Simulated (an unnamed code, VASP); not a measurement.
SrTl at 5 levels of theory: results, times and hardware

The system is a crystal of composition SrTl. A run at the HSE06 level (2 atoms, 4×4×4 k mesh) took 12 s in the unnamed code, on 2 threads of an Arm Neoverse V2.

Cell: 2 atoms, space group Pm-3m, edges of 4.032 Å, angles of 90°, 32.77 Å³ per atom. Single points with forces and stress, run with the unnamed code. Settings: no spin polarisation.

Method  Basis              k mesh  Gap (eV)  Pressure (GPa)  Wall time  Hardware                          Notes
LDA     all-electron LAPW  8×8×8   none      −1.8            17 s       1 thread, Arm Neoverse V1         also bands on a path
PBEsol  all-electron LAPW  8×8×8   none      −0.3            17 s       1 thread, Arm Neoverse V1         also bands on a path
r²SCAN  PAW, 500 eV        8×8×8   none      0.7             7.2 s      4 threads, Intel Xeon at 2.7 GHz  also fields on a grid and analysis of states
HSE06   PAW, 420 eV        4×4×4   none      1.1             12 s       2 threads, Arm Neoverse V2        also DOS
PBE0    PAW, 420 eV        4×4×4   none      0.5             13 s       2 threads, Arm Neoverse V2        also DOS

No ratio to LDA is drawn for r²SCAN, HSE06 or PBE0, since the runs differ in hardware and settings.

The starting cell is the same as above. Relaxations of cell and atoms, run with VASP 6.6.1. Settings: plane waves to 600 eV with PAW (Sr_sv, Tl_d); a 12×12×12 k mesh; no spin polarisation.

Method  Relaxed volume (Å³/atom)  Gap (eV)
LDA     30.92                     none
r²SCAN  33.64                     none

The cell relaxes to 33.64 Å³ per atom with r²SCAN, against 30.92 with LDA.

The HSE06 run was launched with:
    dft run input.yaml --threads 2 --pin off --max-ram 5632MiB --backend cpu --events-out ev --progress --plain --runs-dir out

Each time is the wall time of a single run on a shared host, where other jobs can slow it. The times of the unnamed code are those of a development build of December 2026. The results hold for the settings shown, and need not be converged.
